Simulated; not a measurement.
# Y2: results and run times by method

Y2 has 2 atoms, and is taken here as neutral and with spin multiplicity 7, which need not be its ground state. A run at the B2PLYP/def2-SVP level (62 basis functions) finished in 47 s, on 1 thread of an AMD EPYC 7R13 (Zen 3). Every run below took under five minutes.

Neighbour distances: Y–Y 2.88 Å. Single points, run with an electronic-structure code. Settings: def2-SVP (62 functions); unrestricted; core potential. Each run used 1 thread of an AMD EPYC 7R13 (Zen 3).
- PBE: 27 s; energy −76.44203 hartree
- r²SCAN: 68 s; energy −76.46744 hartree
- B3LYP: 16 s; energy −76.43501 hartree
- PBE0: 15 s; energy −76.39989 hartree
- ωB97M-V: 87 s; energy −76.22866 hartree
- B2PLYP (8 frozen orbitals): 47 s; energy −76.10559 hartree

No ratio to PBE is drawn for the higher levels, because of searches for a lower state.

The B2PLYP run was launched with `dft run in.yaml --threads 1 --pin off --events-out ev --progress --plain --max-ram 8192MiB --backend cpu`.

Times are wall-clock times, each measured once on a host shared with other jobs, which makes it rough. The program was a development build of December 2026, and later builds may differ in speed. Unless noted, its times include a search for a lower state from other starts. The results hold for the settings shown, and need not be converged.
